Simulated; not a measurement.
# How long does r²SCAN take for CuSiNHO?

CuSiNHO (SMILES [NH][Si](=O)[Cu]) has 5 atoms, and is taken here as neutral and with spin multiplicity 2. A run at the r²SCAN-D4/def2-SVP level (82 basis functions) finished in 14 s, on 1 thread of an AMD EPYC (Zen 3). Every run below took under a minute.

Neighbour distances: Cu–Si 2.26 Å, Si–O 1.52 Å, Si–N 1.65 Å, N–H 1.01 Å. Single points, computed with an electronic-structure code. Settings: unrestricted. Each one ran with 1 thread of an AMD EPYC (Zen 3).
- r²SCAN-D4 (def2-SVP, 82 functions; no search from other starts): 14 s; energy −2060.00896 hartree
- HF (STO-3G, 38 functions): 59 s; energy −2034.16637 hartree

No cost ratio is given, since the runs differ in settings. ⟨S²⟩ of the unrestricted determinant reaches 4.13, against 0.75 for a pure spin state.

The r²SCAN-D4/def2-SVP run was launched with `dft run input.yaml --threads 1 --pin off --max-ram 2610MiB --events-out events.jsonl --progress --plain --runs-dir runs`.

Each time is the wall time of a single run on a host shared with other jobs, which makes it rough. The times of the program are those of a development build of December 2026. Unless noted, its times include a search for a lower state from other starts. The results hold for the settings shown, and need not be converged.
